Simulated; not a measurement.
# What PBE and r²SCAN cost for MgSi

The system is a crystal of composition MgSi. A relaxation of cell and atoms at the r²SCAN level (4 atoms, 6×6×4 k mesh) took 47 s, on 1 thread of a virtual AMD Turin (Zen 5). Every run below took under a minute.

Starting cell: 4 atoms, space group P6_3mc, edges of 3.872, 3.872 and 6.201 Å, angles of 90°, 90° and 120°, 20.13 Å³ per atom. Relaxations of cell and atoms, computed with an electronic-structure code. Settings: a 6×6×4 k mesh; no spin polarisation.
- PBE (plane waves to 420 eV with PAW): 36 s on 1 thread of an Arm Neoverse V1; relaxed volume 25.40 Å³/atom, no gap
- r²SCAN (plane waves to 500 eV with PAW): 47 s on 1 thread of a virtual AMD Turin (Zen 5); relaxed volume 25.11 Å³/atom, no gap

No cost ratio is given, since the runs differ in hardware and settings.

The r²SCAN run was launched with `dft run input.yaml --threads 1 --pin off --max-ram 3072MiB --backend cpu --events-out ev --progress --plain --runs-dir out`.

Each time is the wall time of a single run on a shared host, where other jobs can slow it. The program was a development build of December 2026, and later builds may differ in speed. Results belong to these settings; their convergence is not shown here.
